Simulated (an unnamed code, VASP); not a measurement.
# AlSbTe4: results and run times by method

The system is a crystal of composition AlSbTe4. A relaxation of cell and atoms at the r²SCAN+rVV10 level (6 atoms, 6×6×6 k mesh) finished in 4.1 min in the unnamed code, on 2 threads of an Arm Neoverse V2.

Starting cell: 6 atoms, space group I-4, edges of 7.103 Å, angles of 131.1°, 131.1° and 71.7°, 33.21 Å³ per atom. Relaxation of cell and atoms, run with the unnamed code. Settings: plane waves to 500 eV with PAW; a 6×6×6 k mesh; no spin polarisation. r²SCAN+rVV10 took 4.1 min on 2 threads of an Arm Neoverse V2. Result: relaxed volume 35.25 Å³/atom, no gap.

The cell is the same as at the start above. Single point with forces, stress and fields on a grid, computed with VASP 6.6.1. Settings: plane waves to 500 eV with PAW (Al, Sb, Te); a 6×6×6 k mesh; no spin polarisation; PBEsol. Result: no gap, pressure 0.1 GPa, largest force 0.028 eV/Å.

The r²SCAN+rVV10 run was launched with `dft run input.yaml --threads 2 --pin off --max-ram 2211MiB --backend cpu --events-out ev --progress --plain --runs-dir out`.

Times are wall-clock times, each measured once on a host shared with other jobs, which makes it rough. The times of the unnamed code are those of a development build of December 2026. Results belong to these settings; their convergence is not shown here.
